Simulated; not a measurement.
How long does r²SCAN take for LiMg2Hg?

The system is a crystal of composition LiMg2Hg. A relaxation of cell and atoms at the r²SCAN level (4 atoms, 12×12×12 k mesh) finished in 38 s, on 1 thread of an Intel Xeon Platinum 8488C (Sapphire Rapids). Every run below took under a minute.

Starting cell: 4 atoms, space group Fm-3m, edges of 4.746 Å, angles of 60°, 18.90 Å³ per atom. Relaxations of cell and atoms, computed with an electronic-structure code. Settings: a 12×12×12 k mesh; no spin polarisation.

Method  Basis        Relaxed volume (Å³/atom)  Gap (eV)  Wall time  Hardware
PBE     PAW, 420 eV  19.58                     none      33 s       1 thread, Arm Neoverse V1
r²SCAN  PAW, 500 eV  19.01                     none      38 s       1 thread, Intel Xeon Platinum 8488C (Sapphire Rapids)

No cost ratio is given, since the runs differ in hardware and settings.

The r²SCAN run was launched with:
    dft run input.yaml --threads 1 --pin off --max-ram 2560MiB --backend cpu --events-out ev --progress --plain --runs-dir out

Times are wall-clock times, each measured once on a shared host, where other jobs can slow it. The program was a development build of December 2026, and later builds may differ in speed. Results belong to these settings; their convergence is not shown here.
